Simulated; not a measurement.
The cost of calculations on Ni3Si4

Ni3Si4 has 7 atoms, and is taken here as neutral and with spin multiplicity 1. A run at the PBE0-D4/def2-TZVP level (283 basis functions) took 16 s, on 4 threads of an Intel Xeon 6975P-C (Granite Rapids), building on an earlier run. Every run below took under a minute.

Neighbour distances: Ni–Si 2.08 to 2.19 Å, Si–Si 2.43 to 2.55 Å. Single points, run with an electronic-structure code. Settings: def2-TZVP (283 functions); no search from other starts; started from an earlier run. Each one ran with 4 threads of an Intel Xeon 6975P-C (Granite Rapids).

Method      Energy (hartree)  HOMO–LUMO gap (eV)  Dipole (D)  Wall time  Notes
PBE-D4      −5681.88086       0.54                1.97        5.5 s      also forces
r²SCAN-D4   −5682.94955       0.66                –           10 s
HF          −5675.71824       6.46                –           40 s
PBE0-D4     −5681.81554       2.09                –           16 s
r²SCAN0-D4  −5682.64780       2.18                –           17 s

No ratio to PBE-D4 is drawn for r²SCAN-D4, PBE0-D4 or r²SCAN0-D4, since the runs differ in settings.

The PBE0-D4 run was launched with:
    dft run in.yaml --threads 4 --pin off --events-out ev --progress --plain --max-ram 8704MiB

Times are wall-clock times, each measured once on a host shared with other jobs, which makes it rough. The program was a development build of December 2026, and later builds may differ in speed. The results hold for the settings shown, and need not be converged.
